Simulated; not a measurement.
# The cost of calculations on WSOF2

WSOF2 (SMILES [O]=[W]([F])([F])=[S]) has 5 atoms, and is taken here as neutral and with spin multiplicity 3, which need not be its ground state. A run at the CCSD(T)/def2-SVP level (92 basis functions) finished in 57 s, on 2 threads of an Arm Neoverse V2.

Neighbour distances: W–S 2.34 Å, W–F 1.87 to 1.89 Å, W–O 1.68 Å. Single points, computed with an electronic-structure code. Settings: unrestricted; core potential. Each run used 2 threads of an Arm Neoverse V2.
- MP2 (def2-TZVPP, 191 functions; 8 frozen orbitals): 34 s; energy −739.27464 hartree, correlation energy −1.34148 hartree
- CCSD(T) (def2-SVP, 92 functions; 8 frozen orbitals): 57 s; energy −738.42767 hartree, correlation energy −1.01673 hartree

No ratio is drawn from the two times, since the runs differ in settings.

Another geometry was used too. Neighbour distances: W–S 2.12 Å, W–F 1.85 Å, W–O 1.69 Å. Single point, computed with an electronic-structure code. Settings: def2-TZVPD (209 functions); unrestricted; core potential. PBE0 took 31 s on 2 threads of an Arm Neoverse V2. Result: energy −740.02146 hartree.

The CCSD(T)/def2-SVP run was launched with `dft run input.yaml --threads 2 --pin off --max-ram 5220MiB --events-out events.jsonl --progress --plain --runs-dir runs`.

Times are wall-clock times, each measured once on a host shared with other jobs, which makes it rough. The times of the program are those of a development build of December 2026. Unless noted, its times include a search for a lower state from other starts. The results hold for the settings shown, and need not be converged.
